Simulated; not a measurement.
The cost of calculations on CH6BClGe

CH6BClGe (SMILES ClB[CH2][GeH3]) has 10 atoms, and is taken here as neutral and with spin multiplicity 1. A run at the CCSD(T)/def2-SVP level (108 basis functions) needed 20 s, on 1 thread of an Arm Neoverse V1.

Neighbour distances include: Ge–C 2.01 Å, B–Cl 1.78 Å, B–C 1.54 Å, Ge–H 1.54 to 1.55 Å. Single points, run with an electronic-structure code. Each run used 1 thread of an Arm Neoverse V1.

Method   Basis                       Energy (hartree)  Correlation energy (hartree)  HOMO–LUMO gap (eV)  Dipole (D)  Wall time  Notes
PBE0     def2-TZVPD (228 functions)  −2603.33660       –                             7.00                1.71        20 s       also forces
MP2      def2-TZVPP (236 functions)  −2601.71741       −0.73002                      –                   –           11 s       16 frozen orbitals
CCSD(T)  def2-SVP (108 functions)    −2601.15649       −0.66021                      –                   –           20 s       16 frozen orbitals

No ratio to PBE0/def2-TZVPD is drawn for MP2/def2-TZVPP or CCSD(T)/def2-SVP, since the runs differ in settings.

Another geometry was used too. Neighbour distances include: Ge–C 1.99 Å, B–Cl 1.70 Å, B–C 1.55 Å, Ge–H 1.49 to 1.50 Å. Single point, computed with an electronic-structure code. Settings: def2-SVP (108 functions); no search from other starts. r²SCAN-D4 took 3.9 s on 1 thread of an Arm Neoverse V1. Result: energy −2603.26449 hartree.

The CCSD(T)/def2-SVP run was launched with:
    dft run input.yaml --threads 1 --pin off --max-ram 2610MiB --events-out events.jsonl --progress --plain --runs-dir runs

Times are wall-clock times, each measured once on a shared host, where other jobs can slow it. The program was a development build of December 2026, and later builds may differ in speed. Unless noted, its times include a search for a lower state from other starts. Results belong to these settings; their convergence is not shown here.
